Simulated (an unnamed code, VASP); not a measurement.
# The cost of calculations on HfIr3

The system is a crystal of composition HfIr3. A run at the HSE06 level (4 atoms, 3×3×3 k mesh) finished in 12 min in VASP, with 1 MPI rank on an AMD EPYC 7R13 (Zen 3).

Cell: 4 atoms, space group Pm-3m, edges of 3.969 Å, angles of 90°, 15.63 Å³ per atom. Single points, computed with VASP 6.6.1. Settings: plane waves to 520 eV with PAW (Hf_pv, Ir); no spin polarisation.
- PBE (10×10×10 mesh; also field gradients): 49 s with 1 MPI rank on an AMD EPYC 9R45 (Zen 5); no gap, pressure −0.8 GPa
- r²SCAN (9×9×9 mesh): 3.0 min with 1 MPI rank on an Intel Xeon 6975P-C (Granite Rapids); no gap, pressure −5.8 GPa
- HSE06 (3×3×3 mesh): 12 min with 1 MPI rank on an AMD EPYC 7R13 (Zen 3); no gap, pressure −9.2 GPa

No ratio to PBE is drawn for r²SCAN or HSE06, since the runs differ in hardware and settings. The times of r²SCAN and HSE06 include a first step with PBE, which took 43 s and 8.4 s.

Starting cell: 4 atoms, space group Pm-3m, edges of 3.926 Å, angles of 90°, 15.13 Å³ per atom. Relaxations of cell and atoms, run with the unnamed code. Settings: a 12×12×12 k mesh; no spin polarisation.
- LDA (plane waves to 420 eV with PAW; also fields on a grid): relaxed volume 14.82 Å³/atom, no gap
- r²SCAN (plane waves to 500 eV with PAW): relaxed volume 15.32 Å³/atom, no gap

Each step of the HSE06 run was launched with `mpirun -np 1 vasp_std > vasp.out`.

Each time is the wall time of a single run on a shared host, where other jobs can slow it. The 3×3×3 mesh is coarse, and a denser one would cost more. The results hold for the settings shown, and need not be converged.
